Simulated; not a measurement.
# The cost of calculations on C4H12AlN2

C4H12AlN2 has 19 atoms, and is taken here as neutral and with spin multiplicity 2. A run at the CCSD(T)/def2-SVP level (151 basis functions) finished in 2.3 min, on 8 threads of an Arm Neoverse V1.

Neighbour distances: Al–N 1.80 Å, C–N 1.44 Å, C–H 1.10 to 1.11 Å. Single points, computed with an electronic-structure code. Settings: unrestricted. Hardware for each run: 8 threads of an Arm Neoverse V1.

| Method | Basis | Energy (hartree) | Dipole (D) | Wall time | Notes |
| --- | --- | --- | --- | --- | --- |
| LDA | def2-TZVPP | −508.22998 | 0.66 | 4.0 s | also forces |
| PBE-D4 | def2-TZVPP | −511.20706 | 0.60 | 6.6 s | also forces |
| B97M-V | def2-TZVPP | −511.60967 | 0.34 | 25 s | also forces |
| r²SCAN-D4 | def2-TZVPP | −511.50381 | 0.52 | 13 s | also forces |
| B3LYP-D4 | def2-TZVPP | −511.74706 | 0.40 | 11 s | also forces |
| PBE0-D4 | def2-TZVPP | −511.26130 | 0.46 | 11 s | also forces |
| ωB97M-V | def2-TZVPP | −511.52743 | 0.28 | 28 s | also forces |
| PBE-QIDH | def2-TZVPP | −511.12241 | – | 17 s |  |
| MP2 | def2-TZVPP | −510.57275 | – | 13 s |  |
| CCSD(T) | def2-SVP (151 functions) | −510.07655 | – | 2.3 min |  |

No ratio to PBE-D4/def2-TZVPP is drawn for the higher levels, because of different settings or searches for a lower state.

The CCSD(T)/def2-SVP run was launched with `dft run input.yaml --threads 8 --pin off --max-ram 18432MiB --backend cpu --events-out ev --progress --plain --runs-dir out`.

Times are wall-clock times, each measured once on a host shared with other jobs, which makes it rough. The times of the program are those of a development build of December 2026. Unless noted, its times include a search for a lower state from other starts. Results belong to these settings; their convergence is not shown here.
